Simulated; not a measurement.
How long does CCSD(T) take for C2H4Cl2OSi?

C2H4Cl2OSi has 10 atoms, and is taken here with a charge of +1 and with spin multiplicity 2. A run at the CCSD(T)/def2-TZVPP level (275 basis functions) finished in 19 s, on one NVIDIA H100 GPU and 2 threads of an AMD EPYC 7R13 (Zen 3). Every run below took under a minute.

Neighbour distances include: Si–Cl 2.05 Å, Si–O 1.63 Å, Si–C 1.83 Å, C–C 1.33 Å. Single points, run with an electronic-structure code. Settings: unrestricted. Hardware for each run: one NVIDIA H100 GPU and 2 threads of an AMD EPYC 7R13 (Zen 3).

Method     Basis                       Energy (hartree)  Correlation energy (hartree)  Wall time  Notes
PBE-D4     def2-TZVPP (275 functions)  −1362.91928       –                             15 s
r²SCAN-D4  def2-TZVPP (275 functions)  −1363.45138       –                             15 s
B3LYP-D4   def2-TZVPP (275 functions)  −1363.67716       –                             12 s
PBE0-D4    def2-TZVPP (275 functions)  −1363.01624       –                             18 s
ωB97M-V    def2-TZVPP (275 functions)  −1363.48417       –                             15 s
B2PLYP     def2-TZVPP (275 functions)  −1363.10443       –                             7.0 s      18 frozen orbitals
MP2        def2-QZVPP (501 functions)  −1361.89662       −1.07369                      11 s       18 frozen orbitals
CCSD(T)    def2-TZVPP (275 functions)  −1361.87359       −1.09241                      19 s       18 frozen orbitals

No ratio to PBE-D4/def2-TZVPP is drawn for the higher levels, because of different settings or searches for a lower state.

The CCSD(T)/def2-TZVPP run was launched with:
    dft run in.yaml --threads 2 --pin off --events-out ev --progress --plain --max-ram 32768MiB --backend cuda --devices 0, --max-vram 18GiB

Each time is the wall time of a single run on a host shared with other jobs, which makes it rough. Other jobs may have used the GPU too. The times of the program are those of a development build of December 2026. Unless noted, its times include a search for a lower state from other starts. Results belong to these settings; their convergence is not shown here.
